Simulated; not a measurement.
# What r²SCAN and CCSD(T) cost for AlSi2H6OF

AlSi2H6OF (SMILES [F][AlH][O][SiH2][SiH3]) has 11 atoms, and is taken here as neutral and with spin multiplicity 1. A run at the CCSD(T)/def2-SVP level (112 basis functions) finished in 5.1 s, on 2 threads of an Intel Xeon 6975P-C (Granite Rapids).

Neighbour distances include: Si–Si 2.35 Å, Al–F 1.66 Å, Si–O 1.66 Å, Al–O 1.69 Å. Single points, run with an electronic-structure code. Hardware for each run: 2 threads of an Intel Xeon 6975P-C (Granite Rapids).

| Method | Basis | Energy (hartree) | Correlation energy (hartree) | HOMO–LUMO gap (eV) | Dipole (D) | Wall time | Notes |
| --- | --- | --- | --- | --- | --- | --- | --- |
| PBE0 | def2-SVPD (166 functions) | −999.32474 | – | 7.09 | 1.20 | 3.3 s | also forces |
| MP2 | def2-TZVPP (272 functions) | −998.68067 | −0.81222 | – | – | 4.2 s | 17 frozen orbitals |
| CCSD(T) | def2-SVP (112 functions) | −998.04302 | −0.69643 | – | – | 5.1 s | 17 frozen orbitals |

No ratio to PBE0/def2-SVPD is drawn for MP2/def2-TZVPP or CCSD(T)/def2-SVP, since the runs differ in settings.

Another geometry was used too. Neighbour distances include: Si–Si 2.31 Å, Al–F 1.65 Å, Si–O 1.65 Å, Al–O 1.66 Å. Single point, run with an electronic-structure code. Settings: def2-SVP (112 functions); no search from other starts. r²SCAN-D4 took 1.1 s on 2 threads of an Intel Xeon 6975P-C (Granite Rapids). Result: energy −999.67839 hartree, HOMO–LUMO gap 6.05 eV.

The CCSD(T)/def2-SVP run was launched with `dft run input.yaml --threads 2 --pin off --max-ram 4350MiB --events-out events.jsonl --progress --plain --runs-dir runs`.

Each time is the wall time of a single run on a shared host, where other jobs can slow it. The program was a development build of December 2026, and later builds may differ in speed. Unless noted, its times include a search for a lower state from other starts. The results hold for the settings shown, and need not be converged.
